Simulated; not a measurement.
# C3H9NSn: results and run times by method

C3H9NSn (SMILES CC[CH2][Sn][NH2]) has 14 atoms, and is taken here as neutral and with spin multiplicity 1. A run at the CCSD(T)/def2-SVP level (127 basis functions) needed 29 s, on 2 threads of an Arm Neoverse V2. Every run below took under a minute.

Neighbour distances include: Sn–N 2.03 Å, Sn–C 2.22 Å, C–C 1.52 Å, N–H 1.01 to 1.02 Å. Single points, computed with an electronic-structure code. Settings: core potential. Each one ran with 2 threads of an Arm Neoverse V2.
- PBE0 (def2-SVPD, 184 functions; also forces): 7.2 s; energy −388.46900 hartree, HOMO–LUMO gap 4.29 eV, dipole 0.59 D
- MP2 (def2-TZVPP, 300 functions; 8 frozen orbitals): 9.6 s; energy −387.78000 hartree, correlation energy −1.06657 hartree
- CCSD(T) (def2-SVP, 127 functions; 8 frozen orbitals): 29 s; energy −387.30206 hartree, correlation energy −0.79575 hartree

No ratio to PBE0/def2-SVPD is drawn for MP2/def2-TZVPP or CCSD(T)/def2-SVP, since the runs differ in settings.

Another geometry was used too. Neighbour distances include: Sn–N 2.03 Å, Sn–C 2.29 Å, C–C 1.52 to 1.53 Å, N–H 1.01 Å. Single point, run with an electronic-structure code. Settings: def2-SVP (127 functions); no search from other starts; core potential. r²SCAN-D4 took 2.4 s on 2 threads of an Arm Neoverse V2. Result: energy −388.62718 hartree, HOMO–LUMO gap 2.93 eV.

The CCSD(T)/def2-SVP run was launched with `dft run input.yaml --threads 2 --pin off --max-ram 6090MiB --events-out events.jsonl --progress --plain --runs-dir runs`.

Times are wall-clock times, each measured once on a shared host, where other jobs can slow it. The times of the program are those of a development build of December 2026. Unless noted, its times include a search for a lower state from other starts. The results hold for the settings shown, and need not be converged.
